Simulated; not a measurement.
# What PBE and CCSD(T) cost for CH5AlF2Si

CH5AlF2Si (SMILES [F][AlH][CH](F)[SiH3]) has 10 atoms, and is taken here as neutral and with spin multiplicity 1. A run at the CCSD(T)/def2-TZVPP level (247 basis functions) needed 2.2 min, on 4 threads of an Arm Neoverse V1. Every run below took under five minutes.

Neighbour distances include: Al–F 1.65 Å, Si–C 1.89 Å, Al–C 1.97 Å, C–F 1.41 Å. Single points, computed with an electronic-structure code. Hardware for each run: 4 threads of an Arm Neoverse V1.

| Method | Basis | Energy (hartree) | Correlation energy (hartree) | HOMO–LUMO gap (eV) | Dipole (D) | Wall time | Notes |
| --- | --- | --- | --- | --- | --- | --- | --- |
| PBE-D4 | def2-TZVPP (247 functions) | −772.36181 | – | 4.59 | 0.54 | 2.4 s | also forces |
| r²SCAN-D4 | def2-TZVPP (247 functions) | −772.73349 | – | 5.19 | 0.53 | 4.9 s | also forces |
| PBE0-D4 | def2-TZVPP (247 functions) | −772.41844 | – | 6.73 | – | 2.9 s |  |
| ωB97M-V | def2-TZVPP (247 functions) | −772.78159 | – | 10.53 | 0.52 | 12 s | also forces |
| ωB97X-V | def2-TZVPP (247 functions) | −772.73044 | – | 10.98 | – | 8.5 s |  |
| B2PLYP | def2-TZVPP (247 functions) | −772.51432 | – | – | – | 5.5 s | 13 frozen orbitals |
| MP2 | def2-QZVPP (461 functions) | −771.65839 | −0.94719 | – | – | 20 s | 13 frozen orbitals |
| CCSD(T) | def2-TZVPP (247 functions) | −771.62382 | −0.94021 | – | – | 2.2 min | 13 frozen orbitals |

On like hardware and at like settings, r²SCAN-D4/def2-TZVPP took about 2.1 times as long as PBE-D4/def2-TZVPP, and ωB97M-V/def2-TZVPP about 4.9 times. No ratio to PBE-D4/def2-TZVPP is drawn for the other higher levels, since the runs differ in settings.

The CCSD(T)/def2-TZVPP run was launched with `dft run in.yaml --threads 4 --pin off --events-out ev --progress --plain --max-ram 10444MiB`.

Times are wall-clock times, each measured once on a shared host, where other jobs can slow it. The program was a development build of December 2026, and later builds may differ in speed. Unless noted, its times include a search for a lower state from other starts. The results hold for the settings shown, and need not be converged.
